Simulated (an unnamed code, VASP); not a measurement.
# The cost of calculations on Tl2O

The system is a crystal of composition Tl2O. A run at the r²SCAN-D3(BJ) level (3 atoms, 12×12×12 k mesh) took 14 s in the unnamed code, on 1 thread of an Arm Neoverse V2.

Cell: 3 atoms, space group Fm-3m, edges of 4.583 Å, angles of 60°, 22.69 Å³ per atom. Single point with forces and stress, run with the unnamed code. Settings: plane waves to 500 eV with PAW; a 12×12×12 k mesh; no spin polarisation. r²SCAN-D3(BJ) took 14 s on 1 thread of an Arm Neoverse V2. Result: no gap, pressure −0.1 GPa.

Another cell: 3 atoms, space group Fm-3m, edges of 4.767 Å, angles of 60°, 25.53 Å³ per atom. Single point, computed with VASP 6.6.1. Settings: plane waves to 600 eV with PAW (O, Tl_d); a 29×29×29 k mesh; no spin polarisation; PBE. Result: no gap, pressure −2.0 GPa.

The r²SCAN-D3(BJ) run was launched with `dft run input.yaml --threads 1 --pin off --max-ram 2560MiB --backend cpu --events-out ev --progress --plain --runs-dir out`.

Each time is the wall time of a single run on a shared host, where other jobs can slow it. The unnamed code was a development build of December 2026, and later builds may differ in speed. Results belong to these settings; their convergence is not shown here.
